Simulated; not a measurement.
# The cost of calculations on KSrNb2O6F

The system is a periodic cell of composition KSrNb2O6F. A run at the HSE06 level (22 atoms, 2×2×2 k mesh) needed 3.1 min, on 6 threads of an Intel Xeon Platinum 8488C (Sapphire Rapids). Every run below took under five minutes.

Cell: 22 atoms, space group Immm, edges of 12.087 Å, angles of 161.9°, 142.9° and 41.6°, 15.04 Å³ per atom. Single points with forces, stress, DOS, Bader charges, populations and fields on a grid, run with an electronic-structure code. Settings: a 2×2×2 k mesh; no spin polarisation. Each run used 6 threads of an Intel Xeon Platinum 8488C (Sapphire Rapids).

| Method | Basis | Gap (eV) | Pressure (GPa) | Largest force (eV/Å) | Wall time | Notes |
| --- | --- | --- | --- | --- | --- | --- |
| r²SCAN | PAW (an earlier set), 500 eV | 2.48 | 0.0 | 0.001 | 62 s | also bands on a path |
| HSE06 | PAW (an earlier set), 420 eV | 3.49 | −1.4 | 0.663 | 3.1 min | also bands on a path |
| PBE0 | PAW (an earlier set), 420 eV | 4.26 | −1.5 | 0.665 | 77 s |  |

No ratio to r²SCAN is drawn for HSE06 or PBE0, since the runs differ in settings.

Starting cell: 22 atoms, space group Immm, edges of 11.914 Å, angles of 161.4°, 142.3° and 42.4°, 15.00 Å³ per atom. Relaxation of cell and atoms, computed with an electronic-structure code. Settings: plane waves to 500 eV with PAW (an earlier set); a 2×2×2 k mesh; no spin polarisation. r²SCAN took 58 s on 6 threads of an Intel Xeon Platinum 8488C (Sapphire Rapids). Result: relaxed volume 15.04 Å³/atom, gap 2.48 eV.

The HSE06 run was launched with `dft run input.yaml --threads 6 --pin off --max-ram 14336MiB --backend cpu --events-out ev --progress --plain --runs-dir out`.

Times are wall-clock times, each measured once on a shared host, where other jobs can slow it. The times of the program are those of a development build of December 2026. Gaps are read on the k mesh, which can miss the band edges. The 2×2×2 mesh is coarse, and a denser one would cost more. Results belong to these settings; their convergence is not shown here.
